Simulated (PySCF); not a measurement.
C2H5GaNS at 4 levels of theory: results, times and hardware

C2H5GaNS has 10 atoms, and is taken here with a charge of +1 and with spin multiplicity 1. A run at the PBE0-D3(BJ)/def2-TZVP level (208 basis functions) needed 14 s in PySCF, on 1 thread of an AMD EPYC 7B13 (Zen 3). Every run below took under a minute.

Neighbour distances include: Ga–S 2.55 Å, C–S 1.70 Å, C–N 1.31 Å, C–C 1.49 Å. Single points, run with PySCF 2.14.0 (with in-house routines). Settings: def2-TZVP (208 functions); density fitting. Each one ran with 1 thread of an AMD EPYC 7B13 (Zen 3).

Method       Energy (hartree)  HOMO–LUMO gap (eV)  Wall time  Notes
BLYP-D3(BJ)  −2456.93745       3.14                22 s
M06          −2456.74330       4.93                16 s
M06-2X       −2456.80168       6.67                18 s
PBE0-D3(BJ)  −2456.34655       4.99                14 s       also fields on a grid

No ratio to BLYP-D3(BJ) is drawn for M06, M06-2X or PBE0-D3(BJ), since the runs differ in settings.

Each time is the wall time of a single run on a shared host, where other jobs can slow it. Results belong to these settings; their convergence is not shown here.
